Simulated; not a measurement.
# Timings for C7H7O3S: PBE, PBE0 and more

C7H7O3S has 18 atoms, and is taken here as neutral and with spin multiplicity 2. A run at the PBE0-D4/def2-SVP level (193 basis functions) needed 20 s, on 4 threads of an Arm Neoverse V1. Every run below took under a minute.

Neighbour distances: S–O 1.50 Å, C–S 1.83 Å, C–C 1.40 to 1.51 Å, C–H 1.10 to 1.11 Å. Single points, run with an electronic-structure code. Settings: def2-SVP (193 functions); unrestricted; no search from other starts. Hardware for each run: 4 threads of an Arm Neoverse V1.

| Method | Energy (hartree) | Wall time | Notes |
| --- | --- | --- | --- |
| LDA | −888.75898 | 3.8 s | started from an earlier run |
| PBE-D4 | −893.48672 | 7.5 s | started from an earlier run |
| PBE0-D4 | −893.50789 | 20 s |  |

No ratio to PBE-D4 is drawn for PBE0-D4, since the runs differ in settings.

The PBE0-D4 run was launched with `dft run in.yaml --threads 4 --pin off --events-out ev --progress --plain --max-ram 6963MiB`.

Times are wall-clock times, each measured once on a shared host, where other jobs can slow it. The times of the program are those of a development build of December 2026. The results hold for the settings shown, and need not be converged.
